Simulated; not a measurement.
# CH3BBrInO at 2 levels of theory: results, times and hardware

CH3BBrInO has 8 atoms, and is taken here with a charge of +1 and with spin multiplicity 2. A run at the HSE06/def2-TZVPP level (233 basis functions) finished in 15 s, on 4 threads of an Arm Neoverse V2. Every run below took under a minute.

Neighbour distances include: In–C 2.24 Å, In–B 2.28 Å, B–Br 1.92 Å, C–O 1.46 Å. Single point with forces, computed with an electronic-structure code. Settings: def2-TZVPP (233 functions); restricted open-shell; core potential. HSE06 took 15 s on 4 threads of an Arm Neoverse V2. Result: energy −2903.57120 hartree.

Another geometry was used too. Neighbour distances include: In–C 2.11 Å, In–B 2.24 Å, B–Br 1.81 Å, C–O 1.61 Å. The geometry need not be a minimum. Single point with forces, computed with an electronic-structure code. Settings: def2-SVPD (160 functions); unrestricted; core potential. LC-ωPBE took 6.5 s on 4 threads of an Arm Neoverse V2. Result: energy −2903.03524 hartree.

The HSE06/def2-TZVPP run was launched with `dft run in.yaml --threads 4 --pin off --events-out ev --progress --plain --max-ram 10444MiB`.

Times are wall-clock times, each measured once on a host shared with other jobs, which makes it rough. The times of the program are those of a development build of December 2026. Unless noted, its times include a search for a lower state from other starts. Results belong to these settings; their convergence is not shown here.
